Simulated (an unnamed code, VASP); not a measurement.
What r²SCAN cost for PtI2

The system is a crystal of composition PtI2. A relaxation of cell and atoms at the r²SCAN+rVV10 level (3 atoms, 6×6×6 k mesh) finished in 2.5 min in the unnamed code, on 2 threads of an Intel Xeon at 2.5 GHz (Skylake/Cascade Lake).

Starting cell: 3 atoms, space group Fm-3m, edges of 4.904 Å, angles of 60°, 27.80 Å³ per atom. Relaxation of cell and atoms, run with the unnamed code. Settings: plane waves to 500 eV with PAW; a 6×6×6 k mesh; no spin polarisation. r²SCAN+rVV10 took 2.5 min on 2 threads of an Intel Xeon at 2.5 GHz (Skylake/Cascade Lake). Result: relaxed volume 28.86 Å³/atom, no gap.

Another cell: 3 atoms, space group Fm-3m, edges of 5.017 Å, angles of 60°, 29.77 Å³ per atom. Single point, run with VASP 6.6.1. Settings: plane waves to 500 eV with PAW (I, Pt); an 11×11×11 k mesh; no spin polarisation. PBE result: no gap, pressure −0.1 GPa.

The r²SCAN+rVV10 run was launched with:
    dft run input.yaml --threads 2 --pin off --max-ram 2211MiB --backend cpu --events-out ev --progress --plain --runs-dir out

Each time is the wall time of a single run on a host shared with other jobs, which makes it rough. The times of the unnamed code are those of a development build of December 2026. The results hold for the settings shown, and need not be converged.
